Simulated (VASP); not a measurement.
# DySc at 2 levels of theory: results, times and hardware

The system is a periodic cell of composition DySc. A run at the r²SCAN level (4 atoms, 1×2×2 shifted k mesh) finished in 34 min in VASP, with 1 MPI rank on an Intel Xeon.

Cell: 4 atoms, space group P1, edges of 9.653, 4.512 and 4.762 Å, angles of 59.4°, 61.2° and 60.9°, 37.04 Å³ per atom. Single points with forces, stress and populations, computed with VASP 6.6.1. Settings: a 1×2×2 shifted k mesh; spin-polarised. Hardware for each run: 1 MPI rank on an Intel Xeon.

| Method | Basis | Gap (eV) | Pressure (GPa) | Largest force (eV/Å) | Net moment (μB) | Wall time |
| --- | --- | --- | --- | --- | --- | --- |
| PBE | PAW (Dy, Sc_sv), 600 eV | none | −0.8 | 0.633 | 0.03 | 3.5 min |
| r²SCAN | PAW (Dy, Sc_sv), 800 eV | none | −3.3 | 0.661 | 11.46 | 34 min |

No cost ratio is given, since the runs differ in settings. The forces show that the atoms are well away from equilibrium. The time of r²SCAN includes a first step with PBE, which took 13 min.

Each step of the r²SCAN run was launched with `mpirun -np 1 vasp_std > vasp.out`.

Each time is the wall time of a single run on a shared host, where other jobs can slow it. The 1×2×2 mesh is coarse, and a denser one would cost more. Some runs may not have reached the lowest state. The results hold for the settings shown, and need not be converged.
